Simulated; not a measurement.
Timings for Mg3Cd2S5: PBE and r²SCAN

The system is a crystal of composition Mg3Cd2S5. A run at the r²SCAN level (10 atoms, 10×10×10 k mesh) needed 3.7 min, on 4 threads of an Intel Xeon 6975P-C (Granite Rapids).

Cell: 10 atoms, space group I-4m2, edges of 14.696 Å, angles of 164°, 164° and 22.8°, 24.22 Å³ per atom. Single points with forces and stress, computed with an electronic-structure code. Settings: no spin polarisation. Each one ran with 4 threads of an Intel Xeon 6975P-C (Granite Rapids).

Method  Basis        k mesh    Gap (eV)  Pressure (GPa)  Largest force (eV/Å)  Wall time  Notes
PBE     PAW, 420 eV  6×6×6     2.22      0.0             0.008                 8.3 s
r²SCAN  PAW, 500 eV  10×10×10  2.75      −1.2            0.036                 3.7 min    also bands on a path, DOS, Bader charges, populations and fields on a grid

No ratio is drawn from the two times, since the runs differ in settings.

The r²SCAN run was launched with:
    dft run input.yaml --threads 4 --pin off --max-ram 8192MiB --backend cpu --events-out ev --progress --plain --runs-dir out

Times are wall-clock times, each measured once on a host shared with other jobs, which makes it rough. The times of the program are those of a development build of December 2026. Gaps are read on the k mesh, which can miss the band edges. Results belong to these settings; their convergence is not shown here.
